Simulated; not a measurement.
# How long does HSE06 take for PtO2?

PtO2 has 3 atoms, and is taken here with a charge of −1 and with spin multiplicity 2. A run at the HSE06-D4/def2-TZVPD level (123 basis functions) took 4.0 s, on 4 threads of an Arm Neoverse V1, building on an earlier run. Every run below took under ten seconds.

Neighbour distances: Pt–O 1.92 to 2.20 Å, O–O 1.40 Å. Single points, computed with an electronic-structure code. Settings: def2-TZVPD (123 functions); unrestricted; no search from other starts; core potential; started from an earlier run. Each run used 4 threads of an Arm Neoverse V1.
- PBE-D4 (also forces): 4.5 s; energy −269.67072 hartree
- r²SCAN-D4: 9.0 s; energy −269.74195 hartree
- HSE06-D4: 4.0 s; energy −269.57559 hartree
- LC-ωPBE: 4.2 s; energy −269.65948 hartree
- PBE0-D4: 4.2 s; energy −269.58200 hartree

No ratio to PBE-D4 is drawn for the higher levels, since the runs differ in settings. The highest filled level lies above zero in at least one run, where the extra charge is then held only by the finite basis. ⟨S²⟩ of the unrestricted determinant reaches 0.96, against 0.75 for a pure spin state.

The HSE06-D4 run was launched with `dft run in.yaml --threads 4 --pin off --events-out ev --progress --plain --max-ram 3916MiB`.

Times are wall-clock times, each measured once on a shared host, where other jobs can slow it. The program was a development build of December 2026, and later builds may differ in speed. Results belong to these settings; their convergence is not shown here.
